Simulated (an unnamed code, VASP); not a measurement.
# How long does r²SCAN take for CdF2?

The system is a crystal of composition CdF2. A relaxation of cell and atoms at the r²SCAN level (3 atoms, 5×5×3 k mesh) took 6.4 min in VASP, with 1 MPI rank on an Intel Xeon 6975P-C (Granite Rapids).

Starting cell: 3 atoms, space group P-3m1, edges of 3.190, 3.190 and 5.104 Å, angles of 90°, 90° and 120°, 14.99 Å³ per atom. Relaxation of cell and atoms, computed with VASP 6.6.1. Settings: plane waves to 600 eV with PAW (Cd, F); a 5×5×3 k mesh; no spin polarisation. r²SCAN took 6.4 min with 1 MPI rank on an Intel Xeon 6975P-C (Granite Rapids). Result: relaxed volume 14.65 Å³/atom, gap 3.65 eV.

The time of r²SCAN includes a first step with PBE, which took 5.2 s.

Starting cell: 3 atoms, space group P-3m1, edges of 3.120, 3.120 and 5.106 Å, angles of 90°, 90° and 120°, 14.35 Å³ per atom. Relaxation of cell and atoms, run with the unnamed code. Settings: plane waves to 420 eV with PAW; a 5×5×3 k mesh; no spin polarisation; PBE. Result: relaxed volume 17.32 Å³/atom, gap 3.38 eV.

Each step of the r²SCAN run was launched with `mpirun -np 1 vasp_std > vasp.out`.

Times are wall-clock times, each measured once on a shared host, where other jobs can slow it. Gaps are read on the k mesh, which can miss the band edges. The results hold for the settings shown, and need not be converged.
